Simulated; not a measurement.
# CH4GaSi at 2 levels of theory: results, times and hardware

CH4GaSi (SMILES [CH2]1[SiH]=[Ga-2]1.[H+]) has 7 atoms, and is taken here with a charge of −1 and with spin multiplicity 1. A run at the r²SCAN-D4/def2-SVPD level (114 basis functions) took 2.2 s, on 2 threads of an Arm Neoverse V1. Every run below took under ten seconds.

Neighbour distances include: Ga–Si 2.62 Å, Ga–C 2.34 Å, Si–C 1.85 Å, Si–H 1.52 Å. No bond of normal length joins CH3GaSi and H, which come within 2.20 Å. Single points, computed with an electronic-structure code. Hardware for each run: 2 threads of an Arm Neoverse V1.
- r²SCAN-D4 (def2-SVPD, 114 functions; no search from other starts): 2.2 s; energy −2254.37063 hartree
- HF (STO-3G, 36 functions): 0.70 s; energy −2225.85611 hartree

No cost ratio is given, since the runs differ in settings.

The r²SCAN-D4/def2-SVPD run was launched with `dft run input.yaml --threads 2 --pin off --max-ram 4350MiB --events-out events.jsonl --progress --plain --runs-dir runs`.

Times are wall-clock times, each measured once on a host shared with other jobs, which makes it rough. The program was a development build of December 2026, and later builds may differ in speed. Unless noted, its times include a search for a lower state from other starts. The results hold for the settings shown, and need not be converged.
